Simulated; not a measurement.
# The cost of calculations on C2H4FGe

C2H4FGe (SMILES C=[CH][GeH+][F]) has 8 atoms, and is taken here with a charge of +1 and with spin multiplicity 3, which need not be its ground state. A run at the PBE0/def2-TZVPD level (204 basis functions) needed 10 s, on 2 threads of an Arm Neoverse V1. Every run below took under a minute.

Neighbour distances include: Ge–F 1.69 Å, Ge–C 1.86 Å, C–C 1.35 Å, Ge–H 1.52 Å. Single point, computed with an electronic-structure code. Settings: def2-TZVPD (204 functions); unrestricted. PBE0 took 10 s on 2 threads of an Arm Neoverse V1. Result: energy −2254.65383 hartree.

Another geometry was used too. Neighbour distances include: Ge–F 1.71 Å, Ge–C 2.01 Å, C–C 1.32 Å, Ge–H 1.56 Å. Single point, computed with an electronic-structure code. Settings: def2-SVP (94 functions); unrestricted; no search from other starts. r²SCAN-D4 took 3.3 s on 2 threads of an Arm Neoverse V1. Result: energy −2254.52714 hartree.

The PBE0/def2-TZVPD run was launched with `dft run input.yaml --threads 2 --pin off --max-ram 4350MiB --events-out events.jsonl --progress --plain --runs-dir runs`.

Times are wall-clock times, each measured once on a shared host, where other jobs can slow it. The times of the program are those of a development build of December 2026. Unless noted, its times include a search for a lower state from other starts. Results belong to these settings; their convergence is not shown here.
